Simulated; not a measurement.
# Timings for Sn3P: PBE and HSE06

The system is a crystal of composition Sn3P. A run at the HSE06 level (4 atoms, 4×4×4 k mesh) needed 17 s, on 4 threads of an Intel Xeon 6975P-C (Granite Rapids). Every run below took under a minute.

Cell: 4 atoms, space group Pm-3m, edges of 4.641 Å, angles of 90°, 24.99 Å³ per atom. Single points with forces, run with an electronic-structure code. Settings: no spin polarisation.

| Method | Basis | k mesh | Gap (eV) | Pressure (GPa) | Wall time | Hardware | Notes |
| --- | --- | --- | --- | --- | --- | --- | --- |
| PBE | PAW, 420 eV | 6×6×6 | none | 0.0 | 3.9 s | 2 threads, AMD EPYC (Zen 3) | also stress |
| HSE06 | PAW, 600 eV | 4×4×4 | – | – | 17 s | 4 threads, Intel Xeon 6975P-C (Granite Rapids) |  |

No ratio is drawn from the two times, since the runs differ in hardware and settings.

The HSE06 run was launched with `dft run input.yaml --threads 4 --pin off --max-ram 12288MiB --backend cpu --events-out ev --progress --plain --runs-dir out`.

Times are wall-clock times, each measured once on a host shared with other jobs, which makes it rough. The program was a development build of December 2026, and later builds may differ in speed. Results belong to these settings; their convergence is not shown here.
